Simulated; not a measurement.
# The cost of calculations on Cr3Te4

The system is a crystal of composition Cr3Te4. A run at the r²SCAN level (7 atoms, 5×3×5 k mesh) took 49 s, on 1 thread of an Intel Xeon Platinum 8488C (Sapphire Rapids).

Starting cell: 7 atoms, space group C2/m, edges of 7.402, 7.402 and 6.984 Å, angles of 116.9°, 116.9° and 31.4°, 25.11 Å³ per atom. Relaxation of cell and atoms, run with an electronic-structure code. Further output: populations and fields on a grid. Settings: plane waves to 420 eV with PAW; a 10×10×6 k mesh; spin-polarised. PBE-D3(BJ) took 19 min on 4 threads of an Arm Neoverse V1. Result: relaxed volume 22.94 Å³/atom, no gap, net moment 9.70 μB.

Another cell: 7 atoms, space group C2/m, edges of 3.816, 6.339 and 7.212 Å, angles of 114.6°, 74.7° and 90°, 21.68 Å³ per atom. Single point with forces, stress and fields on a grid, run with an electronic-structure code. Settings: plane waves to 500 eV with PAW; a 5×3×5 k mesh; no spin polarisation. r²SCAN took 49 s on 1 thread of an Intel Xeon Platinum 8488C (Sapphire Rapids). Result: no gap, pressure 0.0 GPa, largest force 1.327 eV/Å.

The forces show that the atoms are well away from equilibrium.

The r²SCAN run was launched with `dft run input.yaml --threads 1 --pin off --max-ram 2560MiB --backend cpu --events-out ev --progress --plain --runs-dir out`.

Times are wall-clock times, each measured once on a shared host, where other jobs can slow it. The times of the program are those of a development build of December 2026. With spin, its times can include a search for a lower state. Results belong to these settings; their convergence is not shown here.
